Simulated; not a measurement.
# What r²SCAN and PBE0 cost for C4H6F3NSi

C4H6F3NSi (SMILES C[SiH](C#N)CC(F)(F)F) has 15 atoms, and is taken here as neutral and with spin multiplicity 3, which need not be its ground state. A run at the PBE0/def2-SVPD level (241 basis functions) took 3.6 min, on 2 threads of an Intel Xeon at 2.5 GHz (Skylake/Cascade Lake).

Neighbour distances include: Si–C 1.86 to 1.90 Å, C–F 1.34 to 1.35 Å, C–N 1.17 Å, C–C 1.50 Å. Single point, computed with an electronic-structure code. Settings: def2-SVPD (241 functions); unrestricted. PBE0 took 3.6 min on 2 threads of an Intel Xeon at 2.5 GHz (Skylake/Cascade Lake). Result: energy −798.52524 hartree.

Another geometry was used too. Neighbour distances include: Si–C 1.87 to 1.92 Å, C–F 1.34 to 1.35 Å, C–N 1.14 Å, C–C 1.50 Å. Single point, computed with an electronic-structure code. Settings: def2-SVP (160 functions); unrestricted; no search from other starts. r²SCAN-D4 took 67 s on 2 threads of an Intel Xeon at 2.5 GHz (Skylake/Cascade Lake). Result: energy −798.86110 hartree.

The PBE0/def2-SVPD run was launched with `dft run input.yaml --threads 2 --pin off --max-ram 5220MiB --events-out events.jsonl --progress --plain --runs-dir runs`.

Times are wall-clock times, each measured once on a host shared with other jobs, which makes it rough. The program was a development build of December 2026, and later builds may differ in speed. Unless noted, its times include a search for a lower state from other starts. Results belong to these settings; their convergence is not shown here.
